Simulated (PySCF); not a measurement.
# What CAM-B3LYP and PBE0 cost for C10H10N

C10H10N (SMILES C[n+]1cccc2ccccc21) has 21 atoms, and is taken here with a charge of +1 and with spin multiplicity 1. An NMR calculation at the PBE0/pcSseg-1 level (237 basis functions) needed 32 s in PySCF, on 2 threads of an Intel Xeon Platinum 8488C (Sapphire Rapids). Every run below took under five minutes.

Neighbour distances: C–N 1.33 to 1.46 Å, C–C 1.37 to 1.43 Å, C–H 1.09 to 1.10 Å. NMR calculations, run with PySCF 2.14.0 (with in-house routines). Settings: density fitting. Each run used 2 threads of an Intel Xeon Platinum 8488C (Sapphire Rapids).
- CAM-B3LYP (pcSseg-2, 536 functions): 2.7 min; mean C shielding 44.4 ppm, mean H shielding 23.82 ppm, HOMO–LUMO gap 6.81 eV
- PBE0 (pcSseg-1, 237 functions; also field gradients and a triplet excitation): 32 s; mean C shielding 53.6 ppm, mean H shielding 23.82 ppm, HOMO–LUMO gap 4.69 eV

No cost ratio is given, since the runs differ in settings.

Times are wall-clock times, each measured once on a shared host, where other jobs can slow it. The results hold for the settings shown, and need not be converged.
